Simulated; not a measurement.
# Timings for GaN: PBE and HSE06

The system is a periodic cell of composition GaN. A run at the HSE06 level (192 atoms, 1×1×1 k mesh) finished in 5.3 min, on one NVIDIA GB300 GPU and 8 threads of an Arm Neoverse V2. Every run below took under ten minutes.

Cell: 192 atoms, space group P1, edges of 12.922, 16.786 and 10.371 Å, angles of 90°, 11.72 Å³ per atom. Single points with forces, populations and analysis of states, run with an electronic-structure code. Settings: plane waves to 420 eV with PAW; a 1×1×1 k mesh; no spin polarisation. Each one ran with one NVIDIA GB300 GPU and 8 threads of an Arm Neoverse V2.
- PBE: 15 s; gap 1.46 eV, largest force 7.435 eV/Å
- HSE06: 5.3 min; gap 2.66 eV, largest force 7.576 eV/Å

No cost ratio is given, because of a GPU on a shared host. From PBE to HSE06 the gap goes from 1.46 to 2.66 eV. The forces show that the atoms are well away from equilibrium.

The HSE06 run was launched with `dft run in.yaml --threads 8 --pin off --max-ram 76000MiB --runs-dir r --events-out ev --progress --plain --backend cuda --devices 0,`.

Times are wall-clock times, each measured once on a shared host, where other jobs can slow it. Other jobs may have used the GPU too. The program was a development build of December 2026, and later builds may differ in speed. Gaps are read on the k mesh, which can miss the band edges. The results hold for the settings shown, and need not be converged.
